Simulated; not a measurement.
# BSiTeF: results and run times by method

BSiTeF (SMILES F[B-]1=[Si]=[Te+]1) has 4 atoms, and is taken here as neutral and with spin multiplicity 1. A run at the CCSD(T)/def2-TZVPP level (154 basis functions) finished in 1.7 min, on 1 thread of an Intel Xeon at 2.5 GHz (Skylake/Cascade Lake). Every run below took under five minutes.

Neighbour distances: Si–Te 2.56 Å, B–Te 2.19 Å, B–Si 1.99 Å, B–F 1.32 Å. Single points, run with an electronic-structure code. Settings: core potential. Each one ran with 1 thread of an Intel Xeon at 2.5 GHz (Skylake/Cascade Lake).

| Method | Basis | Energy (hartree) | Correlation energy (hartree) | HOMO–LUMO gap (eV) | Dipole (D) | Wall time | Notes |
| --- | --- | --- | --- | --- | --- | --- | --- |
| PBE0 | def2-TZVPD (179 functions) | −682.06861 | – | 3.09 | 0.50 | 17 s | also forces |
| CCSD(T) | def2-TZVPP (154 functions) | −681.06384 | −0.91903 | – | – | 1.7 min | 11 frozen orbitals |

No ratio is drawn from the two times, since the runs differ in settings.

Another geometry was used too. Neighbour distances: Si–Te 2.59 Å, B–Te 2.10 Å, B–Si 1.94 Å, B–F 1.34 Å. Single point, computed with an electronic-structure code. Settings: def2-SVP (72 functions); no search from other starts; core potential. r²SCAN-D4 took 3.9 s on 1 thread of an Intel Xeon at 2.5 GHz (Skylake/Cascade Lake). Result: energy −682.06642 hartree, HOMO–LUMO gap 1.62 eV.

The CCSD(T)/def2-TZVPP run was launched with `dft run input.yaml --threads 1 --pin off --max-ram 2610MiB --events-out events.jsonl --progress --plain --runs-dir runs`.

Each time is the wall time of a single run on a host shared with other jobs, which makes it rough. The program was a development build of December 2026, and later builds may differ in speed. Unless noted, its times include a search for a lower state from other starts. Results belong to these settings; their convergence is not shown here.
